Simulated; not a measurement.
# How long does r²SCANh take for GePH7O2?

GePH7O2 has 11 atoms, and is taken here as neutral and with spin multiplicity 1. A geometry optimisation at the r²SCANh-D4/def2-SVP level (113 basis functions) needed 45 s, on 4 threads of an Arm Neoverse V2.

Neighbour distances at the start: Ge–O 1.77 Å, Ge–H 1.52 to 1.53 Å, P–H 1.42 Å, O–H 0.96 Å. No bond of normal length joins GeH4O2 and PH3, which come within 2.01 Å. Geometry optimisation, run with an electronic-structure code. Settings: def2-SVP (113 functions). r²SCANh-D4 took 45 s on 4 threads of an Arm Neoverse V2. Result: energy −2572.41827 hartree, dipole 0.76 D.

Neighbour distances at the start: Ge–O 1.76 to 1.77 Å, Ge–H 1.52 to 1.54 Å, P–H 1.41 Å, O–H 0.95 Å. No bond of normal length joins GeH4O2 and PH3, which come within 1.87 Å. Geometry optimisation, run with an electronic-structure code. Settings: def2-SVP (113 functions). HF took 54 s on 2 threads of an Intel Xeon 6975P-C (Granite Rapids). Result: energy −2569.44320 hartree, dipole 1.02 D.

The r²SCANh-D4 run was launched with `dft run input.yaml --threads 4 --pin off --max-ram 5120MiB --backend cpu --events-out ev --progress --plain --runs-dir out`.

Times are wall-clock times, each measured once on a shared host, where other jobs can slow it. The program was a development build of December 2026, and later builds may differ in speed. Unless noted, its times include a search for a lower state from other starts. The results hold for the settings shown, and need not be converged.
